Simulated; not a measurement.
# RuCo4 at 2 levels of theory: results, times and hardware

The system is a crystal of composition RuCo4. A run at the r²SCAN level (10 atoms, 18×18×2 k mesh) took 9.0 min, on 1 thread of an Intel Xeon 6975P-C (Granite Rapids). Every run below took under ten minutes.

Cell: 10 atoms, space group P6_3/mmc, edges of 2.571, 2.571 and 20.218 Å, angles of 90°, 90° and 120°, 11.57 Å³ per atom. Single points with forces, stress and populations, run with an electronic-structure code. Settings: spin-polarised. Hardware for each run: 1 thread of an Intel Xeon 6975P-C (Granite Rapids).
- PBE (plane waves to 420 eV with PAW; 12×12×1 mesh): 29 s; no gap, pressure −0.1 GPa, largest force 0.022 eV/Å, net moment 11.71 μB
- r²SCAN (plane waves to 500 eV with PAW; 18×18×2 mesh; also bands on a path, DOS, Bader charges and fields on a grid): 9.0 min; no gap, pressure −2.8 GPa, largest force 0.301 eV/Å, net moment 13.98 μB

No cost ratio is given, since the runs differ in settings.

The r²SCAN run was launched with `dft run input.yaml --threads 1 --pin off --max-ram 2560MiB --backend cpu --events-out ev --progress --plain --runs-dir out`.

Each time is the wall time of a single run on a host shared with other jobs, which makes it rough. The times of the program are those of a development build of December 2026. With spin, its times can include a search for a lower state. Some runs may not have reached the lowest state. Results belong to these settings; their convergence is not shown here.
